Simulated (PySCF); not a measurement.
Timings for B2H5O5F: PBE, CCSD(T) and more

B2H5O5F has 13 atoms, and is taken here as neutral and with spin multiplicity 1. A run at the CCSD(T)/def2-SVP level (137 basis functions) took 6.2 min in PySCF, on 2 threads of an Intel Xeon Platinum 8259CL (Cascade Lake). Every run below took under ten minutes.

Neighbour distances: B–F 1.71 Å, B–O 1.35 to 1.53 Å, O–H 0.96 to 1.19 Å. The geometry comes from a search for a transition state. Single points, run with PySCF 2.14.0. Settings: density fitting. Each one ran with 2 threads of an Intel Xeon Platinum 8259CL (Cascade Lake).

Method     Basis                       Energy (hartree)  Correlation energy (hartree)  HOMO–LUMO gap (eV)  Dipole (D)  Wall time  Notes
PBE-D4     def2-TZVPP (318 functions)  −528.64655        –                             6.95                2.30        52 s
SVWN5      def2-TZVPP (318 functions)  −525.37623        –                             6.99                2.33        46 s
r²SCAN-D4  def2-TZVPP (318 functions)  −528.96061        –                             7.98                2.36        77 s
B3LYP-D4   def2-TZVPP (318 functions)  −529.23062        –                             8.90                2.40        36 s
PBE0-D4    def2-TZVPP (318 functions)  −528.65188        –                             9.57                2.40        36 s
ωB97M-V    def2-TZVPP (318 functions)  −529.06323        –                             13.39               2.42        4.9 min
PBE-QIDH   def2-TZVPP (318 functions)  −528.58159        –                             –                   –           52 s       8 frozen orbitals
MP2        def2-TZVPP (318 functions)  −528.22609        −1.66478                      –                   –           11 s       8 frozen orbitals
CCSD(T)    def2-SVP (137 functions)    −527.27572        −1.35827                      –                   –           6.2 min    8 frozen orbitals

At the same numerical settings on the same kind of machine, ωB97M-V/def2-TZVPP took about 5.7 times as long as PBE-D4/def2-TZVPP, PBE-QIDH/def2-TZVPP about as long and MP2/def2-TZVPP about 0.22 times. A ratio under one can come from fewer iterations or a quieter host. No ratio to PBE-D4/def2-TZVPP is drawn for CCSD(T)/def2-SVP, since the runs differ in settings.

The CCSD(T)/def2-SVP run was launched with:
    python input.py

Each time is the wall time of a single run on a host shared with other jobs, which makes it rough. Results belong to these settings; their convergence is not shown here.
